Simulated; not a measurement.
# The cost of calculations on NaI

The system is a crystal of composition NaI. A relaxation of cell and atoms at the r²SCAN level (4 atoms, 8×8×8 k mesh) needed 2.1 min, on 1 thread of a virtual AMD Turin (Zen 5). Every run below took under five minutes.

Starting cell: 4 atoms, space group I4_1/amd, edges of 8.931 Å, angles of 151.3°, 151.3° and 41.1°, 41.02 Å³ per atom. Relaxations of cell and atoms, run with an electronic-structure code. Settings: an 8×8×8 k mesh; no spin polarisation.

| Method | Basis | Relaxed volume (Å³/atom) | Gap (eV) | Wall time | Hardware |
| --- | --- | --- | --- | --- | --- |
| PBE | PAW, 420 eV | 43.60 | 3.24 | 1.9 min | 1 thread, Intel Xeon Platinum 8175M (Skylake) |
| r²SCAN | PAW, 500 eV | 39.01 | 3.61 | 2.1 min | 1 thread, virtual AMD Turin (Zen 5) |

No ratio is drawn from the two times, since the runs differ in hardware and settings.

The r²SCAN run was launched with `dft run input.yaml --threads 1 --pin off --max-ram 3072MiB --backend cpu --events-out ev --progress --plain --runs-dir out`.

Times are wall-clock times, each measured once on a shared host, where other jobs can slow it. The program was a development build of December 2026, and later builds may differ in speed. Gaps are read on the k mesh, which can miss the band edges. The results hold for the settings shown, and need not be converged.
